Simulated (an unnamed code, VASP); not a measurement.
# Timings for BC62: HSE06 and more

The system is a supercell of composition BC62. A run at the HSE06 level (63 atoms, 1×1×1 shifted k mesh) finished in 36 s in the unnamed code, on one NVIDIA H100 GPU and 2 threads of an AMD EPYC 7R13 (Zen 3).

Cell: 63 atoms, edges of 7.108 Å, angles of 90°, 5.70 Å³ per atom. Single points with forces, populations and analysis of states, computed with the unnamed code. Settings: a 1×1×1 shifted k mesh; spin-polarised; symmetry off. Each run used one NVIDIA H100 GPU and 2 threads of an AMD EPYC 7R13 (Zen 3).
- r²SCAN (plane waves to 500 eV with PAW): 13 s; gap 1.20 eV, largest force 0.126 eV/Å, net moment 1.00 μB
- HSE06 (plane waves to 420 eV with PAW): 36 s; largest force 0.184 eV/Å

No ratio is drawn from the two times, since the runs differ in settings. At one k point in this cell, the results of HSE06 may be off.

Another structure of this composition: 63 atoms, edges of 7.140 Å, angles of 90°, 5.78 Å³ per atom. Single point with forces, stress and populations, computed with VASP 6.6.1. Settings: plane waves to 520 eV with PAW (B, C); a 2×2×2 k mesh; spin-polarised; PBE-D3(BJ). Result: no gap, pressure −2.2 GPa, largest force 0.100 eV/Å, net moment 1.00 μB.

The HSE06 run was launched with `dft run in.yaml --threads 2 --pin off --max-ram 30400MiB --runs-dir r --events-out ev --progress --plain --backend cuda --devices 0, --max-vram 18GiB`.

Times are wall-clock times, each measured once on a host shared with other jobs, which makes it rough. Other jobs may have used the GPU too. The times of the unnamed code are those of a development build of December 2026. With spin, its times can include a search for a lower state. Gaps lie between the cell's highest filled and lowest empty level on the k mesh. The 1×1×1 mesh is coarse, and a denser one would cost more. Results belong to these settings; their convergence is not shown here.
